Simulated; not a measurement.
# Al2H3OF at 6 levels of theory: results, times and hardware

Al2H3OF has 7 atoms, and is taken here as neutral and with spin multiplicity 1. A run at the CCSD(T)/def2-TZVPP level (188 basis functions) took 43 s, on 2 threads of an Arm Neoverse V2. Every run below took under a minute.

Neighbour distances: Al–F 1.65 Å, Al–O 1.67 to 1.68 Å, Al–H 1.57 to 1.58 Å. Single points, computed with an electronic-structure code. Settings: def2-TZVPP (188 functions). Each run used 2 threads of an Arm Neoverse V2.
- PBE-D4: 1.9 s; energy −661.54274 hartree
- r²SCAN-D4: 4.7 s; energy −661.86894 hartree
- B3LYP-D4: 2.8 s; energy −662.06052 hartree
- PBE0-D4: 2.6 s; energy −661.59015 hartree, HOMO–LUMO gap 7.24 eV
- ωB97M-V: 8.5 s; energy −661.92016 hartree
- CCSD(T) (12 frozen orbitals): 43 s; energy −660.85477 hartree, correlation energy −0.68354 hartree

With matching settings and hardware, r²SCAN-D4 took about 2.5 times as long as PBE-D4, ωB97M-V about 4.6 times and CCSD(T) about 23 times.

The CCSD(T) run was launched with `dft run in.yaml --threads 2 --pin off --events-out ev --progress --plain --max-ram 4352MiB`.

Times are wall-clock times, each measured once on a shared host, where other jobs can slow it. The program was a development build of December 2026, and later builds may differ in speed. Unless noted, its times include a search for a lower state from other starts. The results hold for the settings shown, and need not be converged.
